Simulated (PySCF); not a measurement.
# C4H4ClF at 2 levels of theory: results, times and hardware

C4H4ClF (SMILES C=CC(F)=CCl) has 10 atoms, and is taken here as neutral and with spin multiplicity 1. An NMR calculation at the mPW1PW91/pcSseg-1 level (129 basis functions) finished in 18 s in PySCF, on 1 thread of an AMD EPYC.

Neighbour distances: C–Cl 1.72 Å, C–F 1.34 Å, C–C 1.34 to 1.45 Å, C–H 1.09 Å. NMR calculations, computed with PySCF 2.14.0 (with in-house routines). Settings: pcSseg-1 (129 functions); density fitting. Each run used 1 thread of an AMD EPYC.

| Method | Mean C shielding (ppm) | Mean H shielding (ppm) | HOMO–LUMO gap (eV) | Wall time | Notes |
| --- | --- | --- | --- | --- | --- |
| mPW1PW91 | 48.6 | 25.22 | 5.48 | 18 s |  |
| ωB97X-D | 48.5 | 25.08 | 9.00 | 24 s | continuum solvent, chloroform |

No cost ratio is given, since the runs differ in settings.

Each time is the wall time of a single run on a shared host, where other jobs can slow it. Results belong to these settings; their convergence is not shown here.
